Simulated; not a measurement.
# What MP2 and CCSD(T) cost for C4H4BF3

C4H4BF3 has 12 atoms, and is taken here as neutral and with spin multiplicity 1. A run at the CCSD(T)/def2-SVP level (132 basis functions) needed 94 s, on 2 threads of an AMD EPYC (Zen 3).

Neighbour distances include: C–F 1.34 to 1.35 Å, C–C 1.26 to 1.51 Å, B–C 1.72 to 1.79 Å, C–H 1.08 to 1.10 Å. Single points, run with an electronic-structure code. Each one ran with 2 threads of an AMD EPYC (Zen 3).
- MP2 (def2-TZVPP, 304 functions; 8 frozen orbitals): 29 s; energy −478.38904 hartree, correlation energy −1.48833 hartree
- CCSD(T) (def2-SVP, 132 functions; 8 frozen orbitals): 94 s; energy −477.57393 hartree, correlation energy −1.24450 hartree

No ratio is drawn from the two times, since the runs differ in settings.

The CCSD(T)/def2-SVP run was launched with `dft run input.yaml --threads 2 --pin off --max-ram 5220MiB --events-out events.jsonl --progress --plain --runs-dir runs`.

Each time is the wall time of a single run on a shared host, where other jobs can slow it. The times of the program are those of a development build of December 2026. Unless noted, its times include a search for a lower state from other starts. Results belong to these settings; their convergence is not shown here.
